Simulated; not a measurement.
# The cost of calculations on CHAlO

CHAlO has 4 atoms, and is taken here with a charge of +1 and with spin multiplicity 2. A run at the CCSD(T)/def2-QZVPP level (214 basis functions) finished in 4.3 min, on 4 threads of an Arm Neoverse V1. Every run below took under five minutes.

Neighbour distances: Al–C 1.94 Å, C–O 1.27 Å, O–H 0.98 Å. Single points, computed with an electronic-structure code.

| Method | Basis | Energy (hartree) | Correlation energy (hartree) | Wall time | Hardware | Notes |
| --- | --- | --- | --- | --- | --- | --- |
| PBE | cc-pVDZ (51 functions) | −355.69658 | – | 4.8 s | 1 thread, Arm Neoverse V2 | unrestricted |
| r²SCAN | cc-pVDZ (51 functions) | −355.86778 | – | 8.0 s | 1 thread, Arm Neoverse V2 | unrestricted |
| HF | cc-pVDZ (51 functions) | −354.87972 | – | 1.7 s | 1 thread, Arm Neoverse V2 | unrestricted |
| B3LYP | cc-pVDZ (51 functions) | −355.97798 | – | 3.4 s | 1 thread, Arm Neoverse V2 | unrestricted |
| PBE0 | cc-pVDZ (51 functions) | −355.71483 | – | 3.5 s | 1 thread, Arm Neoverse V2 | unrestricted |
| ωB97M-V | cc-pVDZ (51 functions) | −355.91428 | – | 12 s | 1 thread, Arm Neoverse V2 | unrestricted |
| PBE-QIDH | cc-pVDZ (51 functions) | −355.57160 | – | 10 s | 1 thread, Arm Neoverse V2 | 7 frozen orbitals; unrestricted |
| MP2 | cc-pVDZ (51 functions) | −355.19460 | −0.31488 | 1.6 s | 1 thread, Arm Neoverse V2 | no frozen orbitals; unrestricted |
| RPA@PBE | cc-pVDZ (51 functions) | −355.38045 | −0.53712 | 7.0 s | 1 thread, Arm Neoverse V2 | 7 frozen orbitals; unrestricted |
| MRCISD+Q(9,9) | cc-pVDZ (51 functions) | −355.23279 | – | 28 s | 1 thread, Arm Neoverse V2 | frozen core; restricted open-shell |
| CCSD(T) | cc-pVDZ (51 functions) | −355.23344 | −0.35372 | 10 s | 1 thread, Arm Neoverse V2 | 7 frozen orbitals; unrestricted |
| CCSD(T) | def2-TZVPP (118 functions) | −355.35183 | −0.42758 | 21 s | 1 × NVIDIA H100 + 2 threads, AMD EPYC 7R13 (Zen 3) | 7 frozen orbitals; unrestricted |
| CCSD(T) | def2-QZVPP (214 functions) | −355.38962 | −0.45385 | 4.3 min | 4 threads, Arm Neoverse V1 | 7 frozen orbitals; unrestricted |
| CCSDT(Q) | cc-pVDZ (51 functions) | −355.23593 | −0.35621 | 2.5 min | 1 thread, Arm Neoverse V2 | 7 frozen orbitals; unrestricted |

No ratio to PBE/cc-pVDZ is drawn for the higher levels, because of different hardware or settings or searches for a lower state. ⟨S²⟩ of the unrestricted determinant reaches 1.20, against 0.75 for a pure spin state. CCSDT(Q)/cc-pVDZ lies 2.49 millihartree below CCSD(T)/cc-pVDZ. The T1 diagnostic reaches 0.081, so coupled cluster is less dependable here than usual.

The CCSD(T)/def2-QZVPP run was launched with `dft run in.yaml --threads 4 --pin off --events-out ev --progress --plain --max-ram 9574MiB`.

Each time is the wall time of a single run on a shared host, where other jobs can slow it. Other jobs may have used the GPU too. The times of the program are those of a development build of December 2026. Unless noted, its times include a search for a lower state from other starts. Results belong to these settings; their convergence is not shown here.
